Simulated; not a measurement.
# How long does CCSD(T) take for C9H5N?

C9H5N (SMILES C#Cc1ccncc1C#C) has 15 atoms, and is taken here as neutral and with spin multiplicity 1. A run at the CCSD(T)/def2-SVP level (165 basis functions) needed 3.5 min, on 2 threads of an Intel Xeon at 2.5 GHz (Skylake/Cascade Lake). Every run below took under five minutes.

Neighbour distances: C–N 1.34 to 1.35 Å, C–C 1.23 to 1.43 Å, C–H 1.08 to 1.10 Å. Single points, run with an electronic-structure code. Each run used 2 threads of an Intel Xeon at 2.5 GHz (Skylake/Cascade Lake).
- MP2 (def2-TZVPP, 380 functions; 10 frozen orbitals): 81 s; energy −399.74297 hartree, correlation energy −1.57208 hartree
- CCSD(T) (def2-SVP, 165 functions; 10 frozen orbitals): 3.5 min; energy −399.13636 hartree, correlation energy −1.40423 hartree

No cost ratio is given, since the runs differ in settings.

Another geometry was used too. Neighbour distances: C–N 1.32 Å, C–C 1.20 to 1.41 Å, C–H 1.05 to 1.08 Å. Single point, computed with an electronic-structure code. Settings: def2-SVP (165 functions); no search from other starts. r²SCAN-D4 took 6.3 s on 2 threads of an Intel Xeon at 2.5 GHz (Skylake/Cascade Lake). Result: energy −400.04247 hartree, HOMO–LUMO gap 3.76 eV.

The CCSD(T)/def2-SVP run was launched with `dft run input.yaml --threads 2 --pin off --max-ram 5220MiB --events-out events.jsonl --progress --plain --runs-dir runs`.

Times are wall-clock times, each measured once on a host shared with other jobs, which makes it rough. The program was a development build of December 2026, and later builds may differ in speed. Unless noted, its times include a search for a lower state from other starts. Results belong to these settings; their convergence is not shown here.
